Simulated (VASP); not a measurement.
# What PBE and r²SCAN cost for BeAl

The system is a periodic cell of composition BeAl. A run at the r²SCAN level (2 atoms, 3×3×3 k mesh) finished in 12 s in VASP, with 1 MPI rank on an Intel Xeon. Every run below took under a minute.

Cell: 2 atoms, edges of 3.768, 3.719 and 3.711 Å, angles of 58°, 57.2° and 58°, 17.44 Å³ per atom. Single points with forces and stress, computed with VASP 6.6.1. Settings: a 3×3×3 k mesh; no spin polarisation.

| Method | Basis | Gap (eV) | Pressure (GPa) | Largest force (eV/Å) | Wall time | Hardware | Notes |
| --- | --- | --- | --- | --- | --- | --- | --- |
| PBE | PAW (Al, Be), 600 eV | none | 11.0 | 2.649 | 5.5 s | 1 MPI rank, AMD EPYC (Zen 5) | also fields on a grid |
| r²SCAN | PAW (Al, Be), 660 eV | none | 11.3 | 2.709 | 12 s | 1 MPI rank, Intel Xeon |  |

No ratio is drawn from the two times, since the runs differ in hardware and settings. The forces show that the atoms are well away from equilibrium. The time of r²SCAN includes a first step with PBE, which took 3.6 s.

Each step of the r²SCAN run was launched with `mpirun -np 1 vasp_std > vasp.out`.

Times are wall-clock times, each measured once on a shared host, where other jobs can slow it. The 3×3×3 mesh is coarse, and a denser one would cost more. Results belong to these settings; their convergence is not shown here.
